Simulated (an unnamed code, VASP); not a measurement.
# CaB2C6 at 2 levels of theory: results, times and hardware

The system is a crystal of composition CaB2C6. A relaxation of cell and atoms at the r²SCAN+rVV10 level (9 atoms, 6×6×6 k mesh) finished in 79 s in the unnamed code, on 4 threads of an Intel Xeon Platinum 8488C (Sapphire Rapids).

Starting cell: 9 atoms, space group Fmm2, edges of 6.283, 5.189 and 5.078 Å, angles of 75.5°, 53.1° and 51.5°, 11.28 Å³ per atom. Relaxation of cell and atoms, computed with the unnamed code. Settings: plane waves to 500 eV with PAW; a 6×6×6 k mesh; no spin polarisation. r²SCAN+rVV10 took 79 s on 4 threads of an Intel Xeon Platinum 8488C (Sapphire Rapids). Result: relaxed volume 11.30 Å³/atom, gap 0.73 eV.

The cell is the same as at the start above. Single point with forces and stress, run with VASP 6.6.1. Settings: plane waves to 600 eV with PAW (B, C, Ca_sv); a 6×6×6 k mesh; no spin polarisation; PBEsol with 1 MPI rank on an AMD EPYC (Zen 5). Result: gap 0.61 eV, pressure 0.3 GPa, largest force 0.029 eV/Å.

The r²SCAN+rVV10 run was launched with `dft run input.yaml --threads 4 --pin off --max-ram 4608MiB --backend cpu --events-out ev --progress --plain --runs-dir out`.

Times are wall-clock times, each measured once on a host shared with other jobs, which makes it rough. The times of the unnamed code are those of a development build of December 2026. Gaps are read on the k mesh, which can miss the band edges. The results hold for the settings shown, and need not be converged.
